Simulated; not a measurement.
# What r²SCAN and CCSD(T) cost for C6H2N2O

C6H2N2O (SMILES C#Cc1cnc(C#N)o1) has 11 atoms, and is taken here as neutral and with spin multiplicity 1. A run at the CCSD(T)/def2-SVP level (136 basis functions) took 61 s, on 2 threads of an Arm Neoverse V1. Every run below took under five minutes.

Neighbour distances: C–O 1.37 to 1.38 Å, C–N 1.17 to 1.37 Å, C–C 1.23 to 1.42 Å, C–H 1.08 to 1.10 Å. Single points, run with an electronic-structure code. Each run used 2 threads of an Arm Neoverse V1.
- MP2 (def2-TZVPP, 307 functions; 9 frozen orbitals): 17 s; energy −413.69230 hartree, correlation energy −1.52680 hartree
- CCSD(T) (def2-SVP, 136 functions; 9 frozen orbitals): 61 s; energy −413.02438 hartree, correlation energy −1.33151 hartree

No cost ratio is given, since the runs differ in settings.

Another geometry was used too. Neighbour distances: C–O 1.35 Å, C–N 1.15 to 1.35 Å, C–C 1.20 to 1.41 Å, C–H 1.05 to 1.07 Å. Single point, computed with an electronic-structure code. Settings: def2-SVP (136 functions); no search from other starts. r²SCAN-D4 took 3.3 s on 2 threads of an Arm Neoverse V1. Result: energy −413.91375 hartree, HOMO–LUMO gap 3.64 eV.

The CCSD(T)/def2-SVP run was launched with `dft run input.yaml --threads 2 --pin off --max-ram 5220MiB --events-out events.jsonl --progress --plain --runs-dir runs`.

Each time is the wall time of a single run on a shared host, where other jobs can slow it. The program was a development build of December 2026, and later builds may differ in speed. Unless noted, its times include a search for a lower state from other starts. The results hold for the settings shown, and need not be converged.
